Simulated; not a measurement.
# C6H9Br3MnN3: results and run times by method

C6H9Br3MnN3 has 22 atoms, and is taken here as neutral and with spin multiplicity 5, which need not be its ground state. A run at the PBE0-D4/def2-TZVP level (522 basis functions) finished in 15 s, on one NVIDIA H100 GPU and 2 threads of an AMD EPYC 7R13 (Zen 3). Every run below took under a minute.

Neighbour distances include: Mn–Br 2.44 to 2.50 Å, Mn–N 2.32 Å, C–N 1.17 Å, C–C 1.45 Å. No bond of normal length joins C2H3Br3MnN, C2H3N and C2H3N, which come within 2.80 Å. Single points, run with an electronic-structure code. Settings: def2-TZVP (522 functions); unrestricted; no search from other starts; density fitting. Each one ran with one NVIDIA H100 GPU and 2 threads of an AMD EPYC 7R13 (Zen 3).
- LDA (started from an earlier run): 13 s; energy −9255.49968 hartree
- PBE-D4 (started from an earlier run): 19 s; energy −9270.18144 hartree
- r²SCAN-D4 (started from an earlier run): 16 s; energy −9271.76645 hartree
- CAM-B3LYP-D4 (started from an earlier run): 33 s; energy −9272.28299 hartree
- PBE0-D4: 15 s; energy −9270.46680 hartree
- ωB97X-V (started from an earlier run): 34 s; energy −9271.05259 hartree

No ratio to PBE-D4 is drawn for the higher levels, because of different settings or a start from an earlier run. ⟨S²⟩ of the unrestricted determinant reaches 6.56, against 6.00 for a pure spin state.

The PBE0-D4 run was launched with `dft run in.yaml --threads 2 --pin off --events-out ev --progress --plain --max-ram 32768MiB --backend cuda --devices 0, --max-vram 18GiB`.

Times are wall-clock times, each measured once on a shared host, where other jobs can slow it. Other jobs may have used the GPU too. The program was a development build of December 2026, and later builds may differ in speed. The results hold for the settings shown, and need not be converged.
